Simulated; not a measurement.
# The cost of calculations on C6H7N2S

C6H7N2S (SMILES CC[n+]1cscc1C#N) has 16 atoms, and is taken here with a charge of +1 and with spin multiplicity 1. A run at the CCSD(T)/def2-SVP level (165 basis functions) needed 74 s, on 4 threads of an Arm Neoverse V1.

Neighbour distances: C–S 1.70 to 1.72 Å, C–N 1.17 to 1.49 Å, C–C 1.38 to 1.52 Å, C–H 1.10 to 1.11 Å. Single points, run with an electronic-structure code. Each run used 4 threads of an Arm Neoverse V1.

| Method | Basis | Energy (hartree) | Correlation energy (hartree) | Wall time | Notes |
| --- | --- | --- | --- | --- | --- |
| MP2 | def2-TZVPP (388 functions) | −739.10286 | −1.52178 | 19 s | 13 frozen orbitals |
| CCSD(T) | def2-SVP (165 functions) | −738.41516 | −1.35667 | 74 s | 13 frozen orbitals |

No ratio is drawn from the two times, since the runs differ in settings.

Another geometry was used too. Neighbour distances: C–S 1.69 to 1.71 Å, C–N 1.14 to 1.45 Å, C–C 1.37 to 1.53 Å, C–H 1.07 to 1.09 Å. Single point, computed with an electronic-structure code. Settings: def2-SVP (165 functions); no search from other starts. r²SCAN-D4 took 2.7 s on 4 threads of an Arm Neoverse V1. Result: energy −739.66309 hartree.

The CCSD(T)/def2-SVP run was launched with `dft run input.yaml --threads 4 --pin off --max-ram 7830MiB --events-out events.jsonl --progress --plain --runs-dir runs`.

Times are wall-clock times, each measured once on a shared host, where other jobs can slow it. The times of the program are those of a development build of December 2026. Unless noted, its times include a search for a lower state from other starts. Results belong to these settings; their convergence is not shown here.
